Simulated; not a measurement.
How long does CCSD(T) take for CH2BFO?

CH2BFO (SMILES FC1BO1) has 6 atoms, and is taken here as neutral and with spin multiplicity 1. A run at the CCSD(T)/def2-TZVPP level (152 basis functions) took 26 s, on 2 threads of an Arm Neoverse V1.

Neighbour distances include: C–F 1.35 Å, C–O 1.45 Å, B–O 1.34 Å, B–C 1.51 Å. Single points, computed with an electronic-structure code. Each run used 2 threads of an Arm Neoverse V1.

Method      Basis                       Energy (hartree)  Correlation energy (hartree)  HOMO–LUMO gap (eV)  Dipole (D)  Wall time  Notes
BLYP-D4     def2-TZVPP (152 functions)  −239.26958        –                             4.87                –           1.4 s
revPBE-D4   def2-TZVPP (152 functions)  −239.24167        –                             4.87                –           1.3 s
B97M-V      def2-TZVPP (152 functions)  −239.25664        –                             5.51                –           7.0 s
r²SCAN-D4   def2-TZVPP (152 functions)  −239.18749        –                             5.46                1.68        3.3 s      also forces
HSE06-D4    def2-TZVPP (152 functions)  −239.03808        –                             6.55                –           1.9 s
PBE0-D4     def2-TZVPP (152 functions)  −239.04934        –                             7.34                –           1.6 s
r²SCANh-D4  def2-TZVPP (152 functions)  −239.17381        –                             6.38                –           3.1 s
PBE-QIDH    def2-TZVPP (152 functions)  −239.01106        –                             –                   –           3.0 s      4 frozen orbitals
MP2         def2-QZVPP (288 functions)  −238.90107        −0.79655                      –                   –           9.5 s      4 frozen orbitals
RPA@PBE     def2-TZVPP (152 functions)  −239.19296        −1.14544                      –                   –           2.9 s      4 frozen orbitals
CCSD(T)     def2-TZVPP (152 functions)  −238.87212        −0.77849                      –                   –           26 s       4 frozen orbitals

At the same numerical settings on the same kind of machine, PBE-QIDH/def2-TZVPP took about 2.1 times as long as BLYP-D4/def2-TZVPP, RPA@PBE/def2-TZVPP about 2.0 times and CCSD(T)/def2-TZVPP about 18 times. No ratio to BLYP-D4/def2-TZVPP is drawn for r²SCAN-D4/def2-TZVPP or MP2/def2-QZVPP, since the runs differ in settings.

The CCSD(T)/def2-TZVPP run was launched with:
    dft run in.yaml --threads 2 --pin off --events-out ev --progress --plain --max-ram 4352MiB

Each time is the wall time of a single run on a host shared with other jobs, which makes it rough. The program was a development build of December 2026, and later builds may differ in speed. Unless noted, its times include a search for a lower state from other starts. The results hold for the settings shown, and need not be converged.
